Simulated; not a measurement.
CH7MgN at 12 levels of theory: results, times and hardware

CH7MgN has 10 atoms, and is taken here as neutral and with spin multiplicity 1. A run at the CCSD(T)/def2-TZVPP level (192 basis functions) finished in 56 s, on 2 threads of an Intel Xeon Platinum 8375C (Ice Lake). Every run below took under a minute.

Neighbour distances include: Mg–N 2.23 Å, Mg–C 2.11 Å, Mg–H 1.74 Å, N–H 1.01 Å. Single points, computed with an electronic-structure code. Each one ran with 2 threads of an Intel Xeon Platinum 8375C (Ice Lake).

Method     Basis                       Energy (hartree)  Correlation energy (hartree)  HOMO–LUMO gap (eV)  Wall time  Notes
BLYP-D4    def2-TZVPP (192 functions)  −297.14923        –                             –                   2.5 s
PBE-D4     def2-TZVPP (192 functions)  −296.92826        –                             –                   2.4 s
B97M-V     def2-TZVPP (192 functions)  −297.14076        –                             –                   7.5 s
r²SCAN-D4  def2-TZVPP (192 functions)  −297.09924        –                             –                   3.0 s
HF         STO-3G (26 functions)       −292.30900        –                             –                   0.15 s
B3LYP-D4   def2-TZVPP (192 functions)  −297.22788        –                             –                   2.4 s
PBE0-D4    def2-TZVPP (192 functions)  −296.96232        –                             5.62                2.8 s
ωB97M-V    def2-TZVPP (192 functions)  −297.11090        –                             –                   7.5 s
PBE-QIDH   def2-TZVPP (192 functions)  −296.91404        –                             –                   4.6 s      3 frozen orbitals
MP2        def2-QZVPP (387 functions)  −296.75297        −0.70337                      –                   18 s       3 frozen orbitals
RPA@PBE    def2-TZVPP (192 functions)  −297.06545        −1.05561                      –                   6.0 s      3 frozen orbitals
CCSD(T)    def2-TZVPP (192 functions)  −296.72944        −0.69350                      –                   56 s       3 frozen orbitals

With matching settings and hardware, PBE-QIDH/def2-TZVPP took about 1.9 times as long as PBE-D4/def2-TZVPP, RPA@PBE/def2-TZVPP about 2.5 times and CCSD(T)/def2-TZVPP about 23 times. No ratio to PBE-D4/def2-TZVPP is drawn for MP2/def2-QZVPP, since the runs differ in settings.

The CCSD(T)/def2-TZVPP run was launched with:
    dft run in.yaml --threads 2 --pin off --events-out ev --progress --plain --max-ram 4352MiB

Times are wall-clock times, each measured once on a shared host, where other jobs can slow it. The times of the program are those of a development build of December 2026. Unless noted, its times include a search for a lower state from other starts. Results belong to these settings; their convergence is not shown here.
